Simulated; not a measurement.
# C6H5N3 at 3 levels of theory: results, times and hardware

C6H5N3 (SMILES Cc1ncc(C#N)cn1) has 14 atoms, and is taken here as neutral and with spin multiplicity 1. A run at the CCSD(T)/def2-SVP level (151 basis functions) took 92 s, on 2 threads of an Arm Neoverse V2. Every run below took under five minutes.

Neighbour distances: C–N 1.16 to 1.34 Å, C–C 1.41 to 1.50 Å, C–H 1.10 Å. Single points, computed with an electronic-structure code. Hardware for each run: 2 threads of an Arm Neoverse V2.

| Method | Basis | Energy (hartree) | Correlation energy (hartree) | Wall time | Notes |
| --- | --- | --- | --- | --- | --- |
| MP2 | def2-TZVPP (349 functions) | −395.11111 | −1.50644 | 22 s | 9 frozen orbitals |
| CCSD(T) | def2-SVP (151 functions) | −394.49547 | −1.33436 | 92 s | 9 frozen orbitals |

No ratio is drawn from the two times, since the runs differ in settings.

Another geometry was used too. Neighbour distances: C–N 1.15 to 1.33 Å, C–C 1.40 to 1.49 Å, C–H 1.08 to 1.09 Å. Single point, computed with an electronic-structure code. Settings: def2-SVP (151 functions); no search from other starts. r²SCAN-D4 took 4.2 s on 2 threads of an Arm Neoverse V2. Result: energy −395.36570 hartree, HOMO–LUMO gap 3.69 eV.

The CCSD(T)/def2-SVP run was launched with `dft run input.yaml --threads 2 --pin off --max-ram 5220MiB --events-out events.jsonl --progress --plain --runs-dir runs`.

Times are wall-clock times, each measured once on a host shared with other jobs, which makes it rough. The program was a development build of December 2026, and later builds may differ in speed. Unless noted, its times include a search for a lower state from other starts. Results belong to these settings; their convergence is not shown here.
